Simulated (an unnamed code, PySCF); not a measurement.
Timings for C6H4N2: CCSD(T) and more

C6H4N2 (SMILES N#Cc1ccncc1) has 12 atoms, and is taken here as neutral and with spin multiplicity 1. A run at the CCSD(T)/def2-TZVPP level (304 basis functions) needed 6.5 s in the unnamed code, on one NVIDIA H100 GPU and 2 threads of an AMD EPYC 7R13 (Zen 3).

Neighbour distances: C–N 1.15 to 1.33 Å, C–C 1.39 to 1.43 Å, C–H 1.08 to 1.09 Å. Single points, run with the unnamed code. Each one ran with one NVIDIA H100 GPU and 2 threads of an AMD EPYC 7R13 (Zen 3).

Method     Basis                       Energy (hartree)  Correlation energy (hartree)  HOMO–LUMO gap (eV)  Dipole (D)  Wall time  Notes
LDA        def2-TZVPP (304 functions)  −337.65506        –                             3.31                –           2.9 s
BLYP-D4    def2-TZVPP (304 functions)  −340.57150        –                             3.52                –           2.1 s
B97M-V     def2-TZVPP (304 functions)  −340.64852        –                             4.23                –           2.7 s
r²SCAN-D4  def2-TZVPP (304 functions)  −340.45932        –                             3.91                2.12        2.6 s      also forces
BHLYP-D4   def2-TZVPP (304 functions)  −340.45890        –                             8.01                –           2.6 s
HSE06-D4   def2-TZVPP (304 functions)  −340.23687        –                             5.15                –           2.6 s
PBE0-D4    def2-TZVPP (304 functions)  −340.25545        –                             5.93                –           2.1 s
PBE-QIDH   def2-TZVPP (304 functions)  −340.18596        –                             –                   –           5.5 s      8 frozen orbitals
MP2        def2-QZVPP (576 functions)  −339.94586        −1.38639                      –                   –           4.5 s      8 frozen orbitals
RPA@PBE    def2-TZVPP (304 functions)  −340.48504        −2.01001                      –                   –           4.4 s      8 frozen orbitals
CCSD(T)    def2-TZVPP (304 functions)  −339.93050        −1.38456                      –                   –           6.5 s      8 frozen orbitals

No ratio to LDA/def2-TZVPP is drawn for the higher levels, because of different settings or a GPU on a shared host.

Another geometry was used too. Neighbour distances: C–N 1.15 to 1.32 Å, C–C 1.39 to 1.42 Å, C–H 1.08 Å. Single points, run with PySCF 2.14.0. Settings: 6-31G* (120 functions).

Method  Energy (hartree)  HOMO–LUMO gap (eV)  Dipole (D)  Notes
PBE     −340.09680        3.45                1.94
r²SCAN  −340.31942        3.90                2.04
B3LYP   −340.51465        5.52                1.99
B2PLYP  −340.16618        –                   –           8 frozen orbitals

The CCSD(T)/def2-TZVPP run was launched with:
    dft run in.yaml --threads 2 --pin off --events-out ev --progress --plain --max-ram 22528MiB --backend cuda --devices 0, --max-vram 18GiB

Times are wall-clock times, each measured once on a host shared with other jobs, which makes it rough. Other jobs may have used the GPU too. The unnamed code was a development build of December 2026, and later builds may differ in speed. Unless noted, its times include a search for a lower state from other starts. Results belong to these settings; their convergence is not shown here.
